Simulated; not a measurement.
# Ta2OsRu: results and run times by method

The system is a crystal of composition Ta2OsRu. A relaxation of cell and atoms at the r²SCAN level (8 atoms, 8×8×8 k mesh) took 11 min, on 1 thread of an Intel Xeon at 2.5 GHz (Skylake/Cascade Lake).

Starting cell: 8 atoms, space group P4/mmm, edges of 5.478 Å, angles of 109.5°, 15.81 Å³ per atom. Relaxation of cell and atoms, run with an electronic-structure code. Settings: plane waves to 500 eV with PAW; an 8×8×8 k mesh; no spin polarisation. r²SCAN took 11 min on 1 thread of an Intel Xeon at 2.5 GHz (Skylake/Cascade Lake). Result: relaxed volume 15.84 Å³/atom, no gap.

Starting cell: 8 atoms, space group P4/mmm, edges of 5.510 Å, angles of 109.5°, 16.10 Å³ per atom. Relaxation of cell and atoms, run with an electronic-structure code. Settings: plane waves to 420 eV with PAW; an 8×8×8 k mesh; no spin polarisation. PBE took 3.1 min on 1 thread of an Arm Neoverse V1. Result: relaxed volume 16.11 Å³/atom, no gap.

The r²SCAN run was launched with `dft run input.yaml --threads 1 --pin off --max-ram 2560MiB --backend cpu --events-out ev --progress --plain --runs-dir out`.

Each time is the wall time of a single run on a host shared with other jobs, which makes it rough. The program was a development build of December 2026, and later builds may differ in speed. Results belong to these settings; their convergence is not shown here.
